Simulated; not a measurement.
# What PBE and PBE0 cost for TiCl2F2

TiCl2F2 has 5 atoms, and is taken here as neutral and with spin multiplicity 3, which need not be its ground state. A run at the PBE0-D4/def2-TZVP level (181 basis functions) needed 16 s, on 4 threads of an Arm Neoverse V2.

Neighbour distances: Ti–Cl 2.18 Å, Ti–F 1.73 Å. Single points, computed with an electronic-structure code. Settings: def2-TZVP (181 functions); unrestricted; no search from other starts. Each run used 4 threads of an Arm Neoverse V2.
- PBE-D4 (started from an earlier run): 3.5 s; energy −1969.03944 hartree
- r²SCAN-D4 (started from an earlier run): 10 s; energy −1969.64473 hartree
- PBE0-D4: 16 s; energy −1969.11001 hartree

No ratio to PBE-D4 is drawn for r²SCAN-D4 or PBE0-D4, because of different settings or a start from an earlier run.

The PBE0-D4 run was launched with `dft run in.yaml --threads 4 --pin off --events-out ev --progress --plain --max-ram 3916MiB`.

Each time is the wall time of a single run on a host shared with other jobs, which makes it rough. The program was a development build of December 2026, and later builds may differ in speed. The results hold for the settings shown, and need not be converged.
